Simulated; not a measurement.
# How long does PBE0 take for K4OBr2?

The system is a crystal of composition K4OBr2. A run at the PBE0 level (7 atoms, 4×4×4 k mesh) finished in 1.8 min, on 2 threads of an Intel Xeon 6975P-C (Granite Rapids). Every run below took under five minutes.

Starting cell: 7 atoms, space group I4/mmm, edges of 5.099, 5.099 and 8.948 Å, angles of 73.4°, 73.4° and 90°, 30.42 Å³ per atom. Relaxations of cell and atoms, computed with an electronic-structure code. Settings: a 6×6×6 k mesh; no spin polarisation. Hardware for each run: 2 threads of an Intel Xeon 6975P-C (Granite Rapids).
- PBE (plane waves to 420 eV with PAW): 39 s; relaxed volume 32.67 Å³/atom, gap 1.00 eV
- PBEsol (plane waves to 420 eV with PAW): 29 s; relaxed volume 30.66 Å³/atom, gap 1.00 eV
- r²SCAN (plane waves to 500 eV with PAW): 49 s; relaxed volume 31.18 Å³/atom, gap 1.41 eV

No ratio to PBE is drawn for r²SCAN, since the runs differ in settings.

Another cell: 7 atoms, space group I4/mmm, edges of 5.140, 5.140 and 9.026 Å, angles of 73.5°, 73.5° and 90°, 31.18 Å³ per atom. Single point with forces, stress, DOS, Bader charges, populations and fields on a grid, run with an electronic-structure code. Settings: plane waves to 420 eV with PAW; a 4×4×4 k mesh; no spin polarisation. PBE0 took 1.8 min on 2 threads of an Intel Xeon 6975P-C (Granite Rapids). Result: gap 2.92 eV, pressure 0.4 GPa, largest force 0.039 eV/Å.

The PBE0 run was launched with `dft run input.yaml --threads 2 --pin off --max-ram 5632MiB --backend cpu --events-out ev --progress --plain --runs-dir out`.

Each time is the wall time of a single run on a host shared with other jobs, which makes it rough. The program was a development build of December 2026, and later builds may differ in speed. Gaps are read on the k mesh, which can miss the band edges. Results belong to these settings; their convergence is not shown here.
